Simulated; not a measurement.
# How long does CCSD(T) take for AlBH4O?

AlBH4O has 7 atoms, and is taken here as neutral and with spin multiplicity 1. A run at the CCSD(T)/def2-TZVPP level (160 basis functions) needed 18 s, on 2 threads of an Intel Xeon Platinum 8259CL (Cascade Lake). Every run below took under a minute.

Neighbour distances include: Al–O 2.30 Å, B–O 1.36 Å, Al–H 1.69 Å, O–H 0.96 Å. Single points, computed with an electronic-structure code. Settings: def2-TZVPP (160 functions). Hardware for each run: 2 threads of an Intel Xeon Platinum 8259CL (Cascade Lake).
- PBE-D4: 2.5 s; energy −344.67343 hartree
- r²SCAN-D4: 3.2 s; energy −344.84763 hartree
- B3LYP-D4: 2.4 s; energy −344.98355 hartree
- PBE0-D4: 2.6 s; energy −344.70419 hartree, HOMO–LUMO gap 3.79 eV
- ωB97M-V: 6.5 s; energy −344.88117 hartree
- CCSD(T) (7 frozen orbitals): 18 s; energy −344.30492 hartree, correlation energy −0.46778 hartree

With matching settings and hardware, r²SCAN-D4 took about 1.3 times as long as PBE-D4, ωB97M-V about 2.6 times and CCSD(T) about 7.1 times.

The CCSD(T) run was launched with `dft run in.yaml --threads 2 --pin off --events-out ev --progress --plain --max-ram 4352MiB`.

Times are wall-clock times, each measured once on a host shared with other jobs, which makes it rough. The times of the program are those of a development build of December 2026. Unless noted, its times include a search for a lower state from other starts. The results hold for the settings shown, and need not be converged.
